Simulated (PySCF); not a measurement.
# What PBE and PBE0 cost for C7H6N2O

C7H6N2O (SMILES Nc1cc2ccncc2o1) has 16 atoms, and is taken here as neutral and with spin multiplicity 1. An NMR calculation at the PBE0/pcSseg-1 level (200 basis functions) took 29 s in PySCF, on 1 thread of an Arm Neoverse V2. Every run below took under a minute.

Neighbour distances include: C–O 1.36 Å, C–N 1.32 to 1.37 Å, C–C 1.37 to 1.42 Å, N–H 1.01 Å. NMR calculations, run with PySCF 2.14.0 (with in-house routines). Settings: density fitting. Hardware for each run: 1 thread of an Arm Neoverse V2.
- PBE (6-31G-J, 144 functions): 32 s; mean C shielding 58.5 ppm, mean H shielding 26.83 ppm, HOMO–LUMO gap 3.84 eV
- PBE0 (pcSseg-1, 200 functions; also field gradients): 29 s; mean C shielding 51.6 ppm, mean H shielding 25.32 ppm, HOMO–LUMO gap 5.64 eV

No ratio is drawn from the two times, since the runs differ in settings.

Times are wall-clock times, each measured once on a host shared with other jobs, which makes it rough. The results hold for the settings shown, and need not be converged.
